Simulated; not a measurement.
# C3H5NO: results and run times by method

C3H5NO has 10 atoms, and is taken here as neutral and with spin multiplicity 1. A run at the CCSD(T)/def2-TZVPP level (225 basis functions) took 2.6 min, on 2 threads of an Arm Neoverse V2. Every run below took under five minutes.

Neighbour distances: C–O 1.36 to 1.46 Å, C–N 1.28 to 1.46 Å, C–C 1.47 to 1.85 Å, C–H 1.09 Å. Single points, run with an electronic-structure code. Each one ran with 2 threads of an Arm Neoverse V2.

| Method | Basis | Energy (hartree) | Correlation energy (hartree) | HOMO–LUMO gap (eV) | Dipole (D) | Wall time | Notes |
| --- | --- | --- | --- | --- | --- | --- | --- |
| LDA | def2-TZVPP (225 functions) | −245.29448 | – | 5.77 | – | 1.4 s |  |
| revPBE-D4 | def2-TZVPP (225 functions) | −247.30865 | – | 5.77 | – | 2.2 s |  |
| B97M-V | def2-TZVPP (225 functions) | −247.32703 | – | 6.36 | – | 12 s |  |
| r²SCAN-D4 | def2-TZVPP (225 functions) | −247.21901 | – | 6.25 | 1.19 | 6.0 s | also forces |
| HSE06-D4 | def2-TZVPP (225 functions) | −247.06408 | – | 7.40 | – | 3.5 s |  |
| PBE0-D4 | def2-TZVPP (225 functions) | −247.07721 | – | 8.19 | – | 3.2 s |  |
| ωB97X-V | def2-TZVPP (225 functions) | −247.28034 | – | 12.92 | – | 9.0 s |  |
| PBE-QIDH | def2-TZVPP (225 functions) | −247.03236 | – | – | – | 6.5 s | 5 frozen orbitals |
| MP2 | def2-QZVPP (435 functions) | −246.87286 | −0.98622 | – | – | 26 s | 5 frozen orbitals |
| RPA@PBE | def2-TZVPP (225 functions) | −247.28062 | −1.46008 | – | – | 7.0 s | 5 frozen orbitals |
| CCSD(T) | def2-TZVPP (225 functions) | −246.86364 | −0.98820 | – | – | 2.6 min | 5 frozen orbitals |

On like hardware and at like settings, PBE-QIDH/def2-TZVPP took about 4.7 times as long as LDA/def2-TZVPP, RPA@PBE/def2-TZVPP about 5.0 times and CCSD(T)/def2-TZVPP about 110 times. No ratio to LDA/def2-TZVPP is drawn for r²SCAN-D4/def2-TZVPP or MP2/def2-QZVPP, since the runs differ in settings.

The CCSD(T)/def2-TZVPP run was launched with `dft run in.yaml --threads 2 --pin off --events-out ev --progress --plain --max-ram 4352MiB`.

Each time is the wall time of a single run on a host shared with other jobs, which makes it rough. The times of the program are those of a development build of December 2026. Unless noted, its times include a search for a lower state from other starts. Results belong to these settings; their convergence is not shown here.
